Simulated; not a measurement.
# Timings for C2H4SSi: LDA, CCSD(T) and more

C2H4SSi (SMILES C1=CS[SiH2]1) has 8 atoms, and is taken here as neutral and with spin multiplicity 1. A run at the CCSD(T)/def2-TZVPP level (202 basis functions) took 43 s, on 2 threads of an Arm Neoverse V2. Every run below took under a minute.

Neighbour distances include: Si–S 2.17 Å, C–S 1.78 Å, Si–C 1.84 Å, C–C 1.34 Å. Single points, computed with an electronic-structure code. Hardware for each run: 2 threads of an Arm Neoverse V2.

| Method | Basis | Energy (hartree) | Correlation energy (hartree) | HOMO–LUMO gap (eV) | Dipole (D) | Wall time | Notes |
| --- | --- | --- | --- | --- | --- | --- | --- |
| LDA | def2-TZVPP (202 functions) | −763.07311 | – | 3.84 | – | 1.2 s |  |
| BLYP-D4 | def2-TZVPP (202 functions) | −766.30805 | – | 3.88 | – | 2.0 s |  |
| B97M-V | def2-TZVPP (202 functions) | −766.16437 | – | 4.38 | – | 10 s |  |
| r²SCAN-D4 | def2-TZVPP (202 functions) | −766.23533 | – | 4.28 | 1.32 | 5.5 s | also forces |
| HSE06-D4 | def2-TZVPP (202 functions) | −765.96607 | – | 5.15 | – | 3.0 s |  |
| PBE0-D4 | def2-TZVPP (202 functions) | −765.98494 | – | 5.93 | – | 2.7 s |  |
| r²SCAN0-D4 | def2-TZVPP (202 functions) | −766.21864 | – | 6.16 | – | 4.9 s |  |
| B2PLYP | def2-TZVPP (202 functions) | −766.01502 | – | – | – | 4.7 s | 12 frozen orbitals |
| MP2 | def2-QZVPP (374 functions) | −765.23660 | −0.65225 | – | – | 15 s | 12 frozen orbitals |
| RPA@PBE | def2-TZVPP (202 functions) | −765.54229 | −1.03183 | – | – | 4.1 s | 12 frozen orbitals |
| CCSD(T) | def2-TZVPP (202 functions) | −765.24021 | −0.67937 | – | – | 43 s | 12 frozen orbitals |

With matching settings and hardware, B2PLYP/def2-TZVPP took about 3.8 times as long as LDA/def2-TZVPP, RPA@PBE/def2-TZVPP about 3.2 times and CCSD(T)/def2-TZVPP about 34 times. No ratio to LDA/def2-TZVPP is drawn for r²SCAN-D4/def2-TZVPP or MP2/def2-QZVPP, since the runs differ in settings.

The CCSD(T)/def2-TZVPP run was launched with `dft run in.yaml --threads 2 --pin off --events-out ev --progress --plain --max-ram 4352MiB`.

Times are wall-clock times, each measured once on a host shared with other jobs, which makes it rough. The program was a development build of December 2026, and later builds may differ in speed. Unless noted, its times include a search for a lower state from other starts. Results belong to these settings; their convergence is not shown here.
